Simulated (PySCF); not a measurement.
How long does PBE0 take for C3H7F3OSi?

C3H7F3OSi (SMILES CO[SiH2]CC(F)(F)F) has 15 atoms, and is taken here as neutral and with spin multiplicity 1. An NMR calculation at the PBE0/pcSseg-1 level (178 basis functions) finished in 47 s in PySCF, on 1 thread of an Arm Neoverse N1. Every run below took under a minute.

Neighbour distances include: Si–O 1.66 Å, Si–C 1.89 Å, C–F 1.34 Å, C–O 1.40 Å. NMR calculations, run with PySCF 2.14.0 (with in-house routines). Settings: pcSseg-1 (178 functions); density fitting. Hardware for each run: 1 thread of an Arm Neoverse N1.

Method   Mean C shielding (ppm)  Mean H shielding (ppm)  HOMO–LUMO gap (eV)  Wall time  Notes
PBE0     115.1                   27.81                   8.80                47 s       also field gradients
ωB97X-D  115.2                   27.97                   12.54               53 s

No cost ratio is given, since the runs differ in settings.

Each time is the wall time of a single run on a shared host, where other jobs can slow it. Results belong to these settings; their convergence is not shown here.
